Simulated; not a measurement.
# C7H5MoNO2S: results and run times by method

C7H5MoNO2S has 17 atoms, and is taken here as neutral and with spin multiplicity 1. A run at the CCSD(T)/def2-TZVP level (417 basis functions) finished in 74 s, on one NVIDIA H100 GPU and 2 threads of an AMD EPYC 7R13 (Zen 3), building on an earlier run.

Neighbour distances include: Mo–N 1.82 Å, Mo–C 1.98 to 2.41 Å, N–S 1.57 Å, C–O 1.17 Å. Single points, run with an electronic-structure code. Settings: no search from other starts.

| Method | Basis | Energy (hartree) | Correlation energy (hartree) | HOMO–LUMO gap (eV) | Dipole (D) | Wall time | Hardware | Notes |
| --- | --- | --- | --- | --- | --- | --- | --- | --- |
| PBE-D4 | def2-TZVP (417 functions) | −941.01143 | – | 2.14 | – | 2.5 s | 1 × NVIDIA H100 + 2 threads, AMD EPYC 7R13 (Zen 3) | density fitting; core potential; started from an earlier run |
| r²SCAN-D4 | def2-TZVP (417 functions) | −941.43146 | – | 2.30 | 4.02 | 4.6 s | 1 × NVIDIA H100 + 2 threads, AMD EPYC 7R13 (Zen 3) | density fitting; core potential; started from an earlier run; also forces |
| HF | STO-3G (91 functions) | −4795.28861 | – | 9.45 | – | 4.7 s | 2 threads, AMD EPYC 7R13 (Zen 3) |  |
| PBE0-D4 | def2-TZVP (417 functions) | −940.96931 | – | 3.64 | – | 2.7 s | 1 × NVIDIA H100 + 2 threads, AMD EPYC 7R13 (Zen 3) | density fitting; core potential; started from an earlier run |
| PBE-QIDH | def2-TZVP (417 functions) | −940.71127 | – | – | – | 4.0 s | 1 × NVIDIA H100 + 2 threads, AMD EPYC 7R13 (Zen 3) | 15 frozen orbitals; density fitting; core potential; started from an earlier run |
| MP2 | def2-TZVPP (478 functions) | −940.00291 | −2.59799 | – | – | 6.0 s | 1 × NVIDIA H100 + 2 threads, AMD EPYC 7R13 (Zen 3) | 15 frozen orbitals; density fitting; core potential |
| RPA@PBE | def2-TZVP (417 functions) | −940.89046 | −3.64210 | – | – | 6.0 s | 1 × NVIDIA H100 + 2 threads, AMD EPYC 7R13 (Zen 3) | 15 frozen orbitals; core potential; started from an earlier run |
| CCSD(T) | def2-TZVP (417 functions) | −939.96807 | −2.56725 | – | – | 74 s | 1 × NVIDIA H100 + 2 threads, AMD EPYC 7R13 (Zen 3) | 15 frozen orbitals; core potential; started from an earlier run |

No ratio to PBE-D4/def2-TZVP is drawn for the higher levels, because of different settings or a start from an earlier run.

The CCSD(T)/def2-TZVP run was launched with `dft run in.yaml --threads 2 --pin off --events-out ev --progress --plain --max-ram 22528MiB --backend cuda --devices 0, --max-vram 18GiB`.

Times are wall-clock times, each measured once on a shared host, where other jobs can slow it. Other jobs may have used the GPU too. The program was a development build of December 2026, and later builds may differ in speed. The results hold for the settings shown, and need not be converged.
